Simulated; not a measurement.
# Timings for ZrF4: PBE and r²SCAN

The system is a sheet of composition ZrF4. A run at the r²SCAN level (5 atoms, 6×6×1 k mesh) needed 48 s, on 1 thread of an Intel Xeon 6975P-C (Granite Rapids).

Cell: 5 atoms, edges of 3.589, 3.589 and 28.521 Å, angles of 90°. Single points with forces, stress, bands on a path, DOS, Bader charges and populations, computed with an electronic-structure code. Settings: a 6×6×1 k mesh; no spin polarisation. Each run used 1 thread of an Intel Xeon 6975P-C (Granite Rapids).
- PBE (plane waves to 420 eV with PAW): 32 s; gap 4.92 eV, largest force 0.002 eV/Å
- r²SCAN (plane waves to 500 eV with PAW): 48 s; gap 5.52 eV, largest force 0.246 eV/Å

No ratio is drawn from the two times, since the runs differ in settings.

The r²SCAN run was launched with `dft run input.yaml --threads 1 --pin off --max-ram 2048MiB --backend cpu --events-out ev --progress --plain --runs-dir out`.

Times are wall-clock times, each measured once on a shared host, where other jobs can slow it. The program was a development build of December 2026, and later builds may differ in speed. Gaps are read on the k mesh, which can miss the band edges. The results hold for the settings shown, and need not be converged.
